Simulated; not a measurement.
# The cost of calculations on CH3AlF2

CH3AlF2 (SMILES F[CH](F)[AlH2]) has 7 atoms, and is taken here as neutral and with spin multiplicity 1. A geometry optimisation at the B3LYP/def2-SVP level (75 basis functions) took 54 s, on 1 thread of an Intel Xeon Platinum 8488C (Sapphire Rapids). Every run below took under a minute.

Neighbour distances at the start: Al–C 1.94 Å, C–F 1.38 to 1.39 Å, Al–H 1.58 to 1.64 Å, C–H 1.11 Å. Geometry optimisations, computed with an electronic-structure code. Settings: def2-SVP (75 functions).
- PBE (no search from other starts): 52 s on 1 thread of an Arm Neoverse N1; energy −481.34313 hartree, dipole 1.33 D
- B3LYP: 54 s on 1 thread of an Intel Xeon Platinum 8488C (Sapphire Rapids); energy −481.74746 hartree, dipole 1.39 D

No cost ratio is given, since the runs differ in hardware and settings.

The B3LYP run was launched with `dft run input.yaml --threads 1 --pin off --max-ram 2048MiB --backend cpu --events-out ev --progress --plain --runs-dir out`.

Each time is the wall time of a single run on a shared host, where other jobs can slow it. The program was a development build of December 2026, and later builds may differ in speed. Unless noted, its times include a search for a lower state from other starts. Results belong to these settings; their convergence is not shown here.
